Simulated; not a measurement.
# The cost of calculations on CHOSi

CHOSi has 4 atoms, and is taken here with a charge of +1 and with spin multiplicity 5, which need not be its ground state. A run at the CCSD(T)/def2-QZVPP level (214 basis functions) needed 84 s, on 4 threads of an Arm Neoverse V2. Every run below took under five minutes.

Neighbour distances: Si–O 1.71 Å, C–O 1.29 Å, C–H 1.09 Å. Single points, computed with an electronic-structure code. Settings: unrestricted.

| Method | Basis | Energy (hartree) | Correlation energy (hartree) | Wall time | Hardware | Notes |
| --- | --- | --- | --- | --- | --- | --- |
| PBE | cc-pVDZ (51 functions) | −402.58096 | – | 3.4 s | 1 thread, Arm Neoverse V1 |  |
| r²SCAN | cc-pVDZ (51 functions) | −402.77954 | – | 9.5 s | 1 thread, Arm Neoverse V1 | also forces |
| HF | cc-pVDZ (51 functions) | −401.76651 | – | 1.3 s | 1 thread, Arm Neoverse V1 |  |
| B3LYP | cc-pVDZ (51 functions) | −402.86204 | – | 1.9 s | 1 thread, Arm Neoverse V1 |  |
| r²SCANh | cc-pVDZ (51 functions) | −402.76900 | – | 7.5 s | 1 thread, Arm Neoverse V1 |  |
| ωB97X-V | cc-pVDZ (51 functions) | −402.74437 | – | 9.0 s | 1 thread, Arm Neoverse V1 |  |
| B2PLYP | cc-pVDZ (51 functions) | −402.62086 | – | 3.3 s | 1 thread, Arm Neoverse V1 | 7 frozen orbitals |
| RPA@PBE | cc-pVDZ (51 functions) | −402.25886 | −0.53405 | 5.0 s | 1 thread, Arm Neoverse V1 | 7 frozen orbitals |
| CCSD(T) | cc-pVDZ (51 functions) | −402.10553 | −0.33901 | 15 s | 1 thread, Arm Neoverse V1 | 7 frozen orbitals; also forces |
| CCSD(T) | def2-TZVPP (118 functions) | −402.23400 | −0.41742 | 33 s | 1 × NVIDIA H100 + 2 threads, AMD EPYC 7R13 (Zen 3) | 7 frozen orbitals |
| CCSD(T) | def2-QZVPP (214 functions) | −402.27472 | −0.44443 | 84 s | 4 threads, Arm Neoverse V2 | 7 frozen orbitals |
| CCSDT(Q) | cc-pVDZ (51 functions) | −402.10832 | −0.34180 | 90 s | 1 thread, Arm Neoverse V1 | 7 frozen orbitals |

No ratio to PBE/cc-pVDZ is drawn for the higher levels, because of different hardware or settings or searches for a lower state. CCSDT(Q)/cc-pVDZ lies 2.79 millihartree below CCSD(T)/cc-pVDZ.

The CCSD(T)/def2-QZVPP run was launched with `dft run in.yaml --threads 4 --pin off --events-out ev --progress --plain --max-ram 9574MiB`.

Times are wall-clock times, each measured once on a shared host, where other jobs can slow it. Other jobs may have used the GPU too. The times of the program are those of a development build of December 2026. Unless noted, its times include a search for a lower state from other starts. Results belong to these settings; their convergence is not shown here.
